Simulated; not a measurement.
# The cost of calculations on CH6N2Se

CH6N2Se (SMILES CNN[SeH]) has 10 atoms, and is taken here as neutral and with spin multiplicity 1. A run at the r²SCAN-D4/def2-SVP level (104 basis functions) needed 1.9 s, on 2 threads of an Arm Neoverse V2. Every run below took under ten seconds.

Neighbour distances include: N–Se 1.97 Å, N–N 1.36 Å, C–N 1.45 Å, Se–H 1.44 Å. Single points, computed with an electronic-structure code. Hardware for each run: 2 threads of an Arm Neoverse V2.
- r²SCAN-D4 (def2-SVP, 104 functions; no search from other starts): 1.9 s; energy −2552.21318 hartree
- HF (STO-3G, 39 functions): 0.16 s; energy −2521.86656 hartree

No cost ratio is given, since the runs differ in settings.

The r²SCAN-D4/def2-SVP run was launched with `dft run input.yaml --threads 2 --pin off --max-ram 4350MiB --events-out events.jsonl --progress --plain --runs-dir runs`.

Each time is the wall time of a single run on a host shared with other jobs, which makes it rough. The times of the program are those of a development build of December 2026. Unless noted, its times include a search for a lower state from other starts. The results hold for the settings shown, and need not be converged.
